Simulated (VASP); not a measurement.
# The cost of calculations on NaF

The system is a crystal of composition NaF. A run at the r²SCAN level (12 atoms, 4×4×4 k mesh) needed 9.6 min in VASP, with 1 MPI rank on an Intel Xeon 6975P-C (Granite Rapids). Every run below took under ten minutes.

Cell: 12 atoms, space group Pm-3n, edges of 6.309 Å, angles of 90°, 20.93 Å³ per atom. Single points, computed with VASP 6.6.1. Settings: plane waves to 520 eV with PAW (F, Na_pv); a 4×4×4 k mesh; no spin polarisation. Each run used 1 MPI rank on an Intel Xeon 6975P-C (Granite Rapids).
- PBE: 2.8 min; gap 5.14 eV, pressure 0.0 GPa
- r²SCAN (also fields on a grid): 9.6 min; gap 5.83 eV, pressure −1.6 GPa

No cost ratio is given, since the runs differ in settings. The gap is 0.69 eV wider with r²SCAN than with PBE. The time of r²SCAN includes a first step with PBE, which took 2.4 min.

Each step of the r²SCAN run was launched with `mpirun -np 1 vasp_std > vasp.out`.

Times are wall-clock times, each measured once on a host shared with other jobs, which makes it rough. Gaps are read on the k mesh, which can miss the band edges. The results hold for the settings shown, and need not be converged.
